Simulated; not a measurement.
# Timings for Si3Se2: PBE, CCSD(T) and more

Si3Se2 has 5 atoms, and is taken here with a charge of +1 and with spin multiplicity 2. A run at the CCSD(T)/def2-SVP level (118 basis functions) finished in 35 s, on 4 threads of an Arm Neoverse V2, building on an earlier run.

Neighbour distances: Si–Se 2.24 to 2.37 Å, Si–Si 2.69 Å. Single points, run with an electronic-structure code. Settings: unrestricted; no search from other starts. Each one ran with 4 threads of an Arm Neoverse V2.

| Method | Basis | Energy (hartree) | Correlation energy (hartree) | Wall time | Notes |
| --- | --- | --- | --- | --- | --- |
| PBE-D4 | def2-TZVP (207 functions) | −5670.23309 | – | 6.0 s | started from an earlier run; also forces |
| revPBE-D4 | def2-TZVP (207 functions) | −5670.82692 | – | 5.5 s | started from an earlier run |
| r²SCAN-D4 | def2-TZVP (207 functions) | −5671.25875 | – | 16 s | started from an earlier run |
| HF | STO-3G (63 functions) | −5603.80606 | – | 0.90 s |  |
| CAM-B3LYP-D4 | def2-TZVP (207 functions) | −5671.60953 | – | 23 s | started from an earlier run |
| PBE0-D4 | def2-TZVP (207 functions) | −5670.44031 | – | 13 s | started from an earlier run |
| r²SCAN0-D4 | def2-TZVP (207 functions) | −5671.22194 | – | 29 s | started from an earlier run |
| MP2 | def2-TZVP (207 functions) | −5667.05090 | −0.78020 | 11 s | 33 frozen orbitals; started from an earlier run |
| CCSD(T) | def2-SVP (118 functions) | −5666.10897 | −0.74074 | 35 s | 33 frozen orbitals; started from an earlier run |

No ratio to PBE-D4/def2-TZVP is drawn for the higher levels, since the runs differ in settings. ⟨S²⟩ of the unrestricted determinant reaches 1.07, against 0.75 for a pure spin state.

The CCSD(T)/def2-SVP run was launched with `dft run in.yaml --threads 4 --pin off --events-out ev --progress --plain --max-ram 4787MiB`.

Times are wall-clock times, each measured once on a shared host, where other jobs can slow it. The program was a development build of December 2026, and later builds may differ in speed. Results belong to these settings; their convergence is not shown here.
